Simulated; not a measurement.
# The cost of calculations on AlBSiH2

AlBSiH2 has 5 atoms, and is taken here as neutral and with spin multiplicity 1. A run at the r²SCAN-D4/def2-SVP level (60 basis functions) needed 2.0 s, on 1 thread of an Arm Neoverse V1. Every run below took under ten seconds.

Neighbour distances: Al–Si 2.33 Å, Al–B 1.99 Å, Si–H 1.54 Å, B–H 1.19 Å. Single points, run with an electronic-structure code. Each run used 1 thread of an Arm Neoverse V1.

| Method | Basis | Energy (hartree) | Wall time | Notes |
| --- | --- | --- | --- | --- |
| r²SCAN-D4 | def2-SVP (60 functions) | −557.48888 | 2.0 s | no search from other starts |
| HF | STO-3G (25 functions) | −549.81816 | 0.18 s |  |

No cost ratio is given, since the runs differ in settings.

The r²SCAN-D4/def2-SVP run was launched with `dft run input.yaml --threads 1 --pin off --max-ram 2610MiB --events-out events.jsonl --progress --plain --runs-dir runs`.

Times are wall-clock times, each measured once on a shared host, where other jobs can slow it. The program was a development build of December 2026, and later builds may differ in speed. Unless noted, its times include a search for a lower state from other starts. Results belong to these settings; their convergence is not shown here.
